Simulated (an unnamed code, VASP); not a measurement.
# SrCaTi2O6: results and run times by method

The system is a periodic cell of composition SrCaTi2O6. A run at the HSE06 level (40 atoms, 1×1×1 shifted k mesh) needed 37 s in the unnamed code, on one NVIDIA H100 GPU and 2 threads of an AMD EPYC 7R13 (Zen 3).

Cell: 40 atoms, space group P1, edges of 7.707 Å, angles of 90°, 11.44 Å³ per atom. Single point with forces, populations and analysis of states, run with the unnamed code. Settings: plane waves to 420 eV with PAW; a 1×1×1 shifted k mesh; no spin polarisation; symmetry off. HSE06 took 37 s on one NVIDIA H100 GPU and 2 threads of an AMD EPYC 7R13 (Zen 3). Result: gap 4.60 eV, largest force 0.140 eV/Å.

The cell is the same as above. Single point with forces and stress, computed with VASP 6.6.1. Settings: plane waves to 520 eV with PAW (Ca_sv, O, Sr_sv, Ti_sv); a 1×1×1 shifted k mesh; no spin polarisation; symmetry off; PBEsol. Result: gap 2.89 eV, pressure 0.8 GPa, largest force 0.127 eV/Å.

The HSE06 run was launched with `dft run in.yaml --threads 2 --pin off --max-ram 30400MiB --runs-dir r --events-out ev --progress --plain --backend cuda --devices 0, --max-vram 18GiB`.

Each time is the wall time of a single run on a shared host, where other jobs can slow it. Other jobs may have used the GPU too. The unnamed code was a development build of December 2026, and later builds may differ in speed. Gaps are read on the k mesh, which can miss the band edges. The 1×1×1 mesh is coarse, and a denser one would cost more. The results hold for the settings shown, and need not be converged.
